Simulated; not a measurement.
# CH6AsBO: results and run times by method

CH6AsBO has 10 atoms, and is taken here with a charge of +1 and with spin multiplicity 2. A run at the B3LYP/6-31G* level (92 basis functions) took 28 s, on 1 thread of an Arm Neoverse V2.

Neighbour distances include: C–As 1.96 Å, B–As 1.98 Å, C–O 1.41 Å, As–H 1.51 Å. Single points, computed with an electronic-structure code. Settings: unrestricted. Each run used 1 thread of an Arm Neoverse V2.
- HF (STO-3G, 39 functions): 1.0 s; energy −2348.14384 hartree
- B3LYP (6-31G*, 92 functions): 28 s; energy −2377.03724 hartree

No cost ratio is given, since the runs differ in settings.

The B3LYP/6-31G* run was launched with `dft run run.yaml --threads 1 --pin off --max-ram 2610MiB --events-out events.jsonl --progress --plain --runs-dir runs`.

Each time is the wall time of a single run on a shared host, where other jobs can slow it. The program was a development build of December 2026, and later builds may differ in speed. Unless noted, its times include a search for a lower state from other starts. Results belong to these settings; their convergence is not shown here.
